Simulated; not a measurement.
# The cost of calculations on Si4N

Si4N has 5 atoms, and is taken here with a charge of +1 and with spin multiplicity 3, which need not be its ground state. A run at the PBE0-D4/def2-TZVP level (179 basis functions) needed 6.0 s, on 4 threads of an Arm Neoverse V1. Every run below took under ten seconds.

Neighbour distances: Si–Si 2.34 to 2.43 Å, Si–N 1.71 to 2.03 Å. Single points, computed with an electronic-structure code. Settings: def2-TZVP (179 functions); unrestricted; no search from other starts. Each one ran with 4 threads of an Arm Neoverse V1.
- PBE-D4 (started from an earlier run): 3.1 s; energy −1211.81388 hartree
- r²SCAN-D4 (started from an earlier run): 9.0 s; energy −1212.29786 hartree
- PBE0-D4: 6.0 s; energy −1211.89324 hartree

No ratio to PBE-D4 is drawn for r²SCAN-D4 or PBE0-D4, because of different settings or a start from an earlier run.

The PBE0-D4 run was launched with `dft run in.yaml --threads 4 --pin off --events-out ev --progress --plain --max-ram 4787MiB`.

Times are wall-clock times, each measured once on a host shared with other jobs, which makes it rough. The times of the program are those of a development build of December 2026. Results belong to these settings; their convergence is not shown here.
